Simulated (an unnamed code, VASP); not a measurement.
# How long does HSE06 take for La8Ga8HO24?

The system is a supercell of composition La8Ga8HO24. A run at the HSE06 level (41 atoms, 1×1×1 shifted k mesh) needed 2.1 min in the unnamed code, on 8 threads of an Intel Xeon 6975P-C (Granite Rapids).

Cell: 41 atoms, edges of 7.729 Å, angles of 90°, 11.26 Å³ per atom. Single points with forces, populations and analysis of states, run with the unnamed code. Settings: a 1×1×1 shifted k mesh; spin-polarised; symmetry off. Hardware for each run: 8 threads of an Intel Xeon 6975P-C (Granite Rapids).

| Method | Basis | Gap (eV) | Largest force (eV/Å) | Net moment (μB) | Wall time | Notes |
| --- | --- | --- | --- | --- | --- | --- |
| r²SCAN | PAW, 500 eV | 1.97 | 0.164 | 1.00 | 18 s | also fields on a grid |
| HSE06 | PAW, 420 eV | 2.81 | 0.107 | 1.00 | 2.1 min |  |

No cost ratio is given, since the runs differ in settings.

Cell: 41 atoms, edges of 7.729 Å, angles of 90°, 11.26 Å³ per atom. Its atoms' positions may differ from those above. Single point with forces, stress and populations, run with VASP 6.6.1. Settings: plane waves to 520 eV with PAW (Ga_d, H, La, O); a 1×1×1 shifted k mesh; spin-polarised; symmetry off. PBEsol result: gap 0.94 eV, pressure 4.4 GPa, largest force 0.078 eV/Å, net moment 1.00 μB.

The HSE06 run was launched with `dft run in.yaml --threads 8 --pin off --max-ram 13300MiB --runs-dir r --events-out ev --progress --plain`.

Times are wall-clock times, each measured once on a shared host, where other jobs can slow it. The times of the unnamed code are those of a development build of December 2026. With spin, its times can include a search for a lower state. Gaps lie between the cell's highest filled and lowest empty level on the k mesh. The 1×1×1 mesh is coarse, and a denser one would cost more. The results hold for the settings shown, and need not be converged.
